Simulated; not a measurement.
# Ti2Cl2 at 5 levels of theory: results, times and hardware

Ti2Cl2 has 4 atoms, and is taken here as neutral and with spin multiplicity 1. A run at the PBE-QIDH/def2-TZVP level (164 basis functions) took 6.5 s, on 4 threads of an Arm Neoverse V1, building on an earlier run.

Neighbour distances: Ti–Ti 1.87 Å, Ti–Cl 2.25 Å. Single points, run with an electronic-structure code. Settings: def2-TZVP (164 functions); no search from other starts; started from an earlier run. Each run used 4 threads of an Arm Neoverse V1.
- PBE-D4 (also forces): 2.2 s; energy −2618.58334 hartree, HOMO–LUMO gap 0.65 eV, dipole 2.37 D
- r²SCAN-D4: 4.8 s; energy −2619.25430 hartree, HOMO–LUMO gap 0.77 eV
- HF: 5.5 s; energy −2615.79957 hartree, HOMO–LUMO gap 8.97 eV
- PBE0-D4: 3.2 s; energy −2618.66565 hartree, HOMO–LUMO gap 2.89 eV
- PBE-QIDH (20 frozen orbitals): 6.5 s; energy −2618.25212 hartree

No ratio to PBE-D4 is drawn for r²SCAN-D4, PBE0-D4 or PBE-QIDH, since the runs differ in settings.

The PBE-QIDH run was launched with `dft run in.yaml --threads 4 --pin off --events-out ev --progress --plain --max-ram 4787MiB`.

Times are wall-clock times, each measured once on a shared host, where other jobs can slow it. The program was a development build of December 2026, and later builds may differ in speed. The results hold for the settings shown, and need not be converged.
